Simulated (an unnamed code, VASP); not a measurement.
# Timings for InAl3N4: PBE, HSE06 and more

The system is a crystal of composition InAl3N4. A run at the HSE06 level (8 atoms, 6×6×4 k mesh) finished in 3.4 min in the unnamed code, on 4 threads of an Arm Neoverse V1.

Cell: 8 atoms, space group Cm, edges of 5.546, 5.546 and 5.553 Å, angles of 99.6°, 99.6° and 33.4°, 11.58 Å³ per atom. Single points with forces, stress and bands on a path, computed with the unnamed code. Settings: no spin polarisation. Hardware for each run: 4 threads of an Arm Neoverse V1.
- PBE (plane waves to 420 eV with PAW; 8×8×6 mesh): 12 s; gap 2.05 eV, pressure 4.4 GPa, largest force 0.089 eV/Å
- r²SCAN (plane waves to 500 eV with PAW; 8×8×6 mesh): 20 s; gap 2.51 eV, pressure 0.0 GPa, largest force 0.005 eV/Å
- HSE06 (plane waves to 420 eV with PAW; 6×6×4 mesh): 3.4 min; gap 3.25 eV, pressure −0.9 GPa, largest force 0.162 eV/Å
- PBE0 (plane waves to 420 eV with PAW; 6×6×4 mesh): 3.4 min; gap 3.95 eV, pressure −1.0 GPa, largest force 0.165 eV/Å

No ratio to PBE is drawn for r²SCAN, HSE06 or PBE0, since the runs differ in settings.

Starting cell: 8 atoms, space group Cm, edges of 6.151, 6.151 and 5.616 Å, angles of 116.8°, 116.8° and 30.4°, 11.89 Å³ per atom. Relaxation of cell and atoms, computed with VASP 6.6.1. Settings: plane waves to 660 eV with PAW (Al, In_d, N); an 8×8×6 k mesh; no spin polarisation. r²SCAN result: relaxed volume 11.61 Å³/atom, gap 2.77 eV.

The HSE06 run was launched with `dft run input.yaml --threads 4 --pin off --max-ram 6451MiB --backend cpu --events-out ev --progress --plain --runs-dir out`.

Times are wall-clock times, each measured once on a shared host, where other jobs can slow it. The times of the unnamed code are those of a development build of December 2026. Gaps are read on the k mesh, which can miss the band edges. Results belong to these settings; their convergence is not shown here.
